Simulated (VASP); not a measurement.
WCo14: results and run times by method

The system is a slab of composition WCo14. A run at the r²SCAN level (15 atoms, 6×6×1 k mesh) needed 89 min in VASP, with 1 MPI rank on an AMD EPYC (Zen 5).

Cell: 15 atoms, edges of 4.289, 4.289 and 19.993 Å, angles of 90°, 90° and 120°. Single point with forces, stress, populations and fields on a grid, computed with VASP 6.6.1. Settings: plane waves to 580 eV with PAW (Co, W_sv); a 6×6×1 k mesh; spin-polarised. r²SCAN took 89 min with 1 MPI rank on an AMD EPYC (Zen 5). Result: no gap, largest force 0.024 eV/Å, net moment 23.76 μB.

The time of r²SCAN includes a first step with PBE, which took 28 min.

Another structure of this composition: 15 atoms, edges of 4.322, 4.322 and 20.053 Å, angles of 90°, 90° and 120°. Single point with forces, stress and populations, run with VASP 6.6.1. Settings: plane waves to 520 eV with PAW (Co, W_sv); a 6×6×1 k mesh; spin-polarised. PBE took 25 min with 1 MPI rank on an AMD EPYC (Zen 5). Result: no gap, largest force 0.026 eV/Å, net moment 19.16 μB.

Each step of the r²SCAN run was launched with:
    mpirun -np 1 vasp_std > vasp.out

Each time is the wall time of a single run on a shared host, where other jobs can slow it. The results hold for the settings shown, and need not be converged.
